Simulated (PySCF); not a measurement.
# C2H4NS at 5 levels of theory: results, times and hardware

C2H4NS (SMILES CC([NH])=S) has 8 atoms, and is taken here as neutral and with spin multiplicity 2. A run at the B3LYP-D3(BJ)/def2-TZVP level (154 basis functions) finished in 8.4 s in PySCF, on 1 thread of an Arm Neoverse V1. Every run below took under a minute.

Neighbour distances include: C–S 1.76 Å, C–N 1.27 Å, C–C 1.51 Å, N–H 1.02 Å. Single points, computed with PySCF 2.14.0 (with in-house routines). Settings: def2-TZVP (154 functions); unrestricted; density fitting. Hardware for each run: 1 thread of an Arm Neoverse V1.
- BP86-D3(BJ): 14 s; energy −531.62306 hartree, dipole 2.90 D
- OPBE: 12 s; energy −531.48707 hartree, dipole 2.82 D
- B3LYP-D3(BJ): 8.4 s; energy −531.60154 hartree, dipole 2.91 D
- LC-ωPBE: 21 s; energy −531.36207 hartree, dipole 3.03 D
- PBE0-D3(BJ): 11 s; energy −531.27617 hartree, dipole 2.94 D

On like hardware and at like settings, PBE0-D3(BJ) took about 0.79 times as long as BP86-D3(BJ). A ratio under one can come from fewer iterations or a quieter host.

Each time is the wall time of a single run on a host shared with other jobs, which makes it rough. Results belong to these settings; their convergence is not shown here.
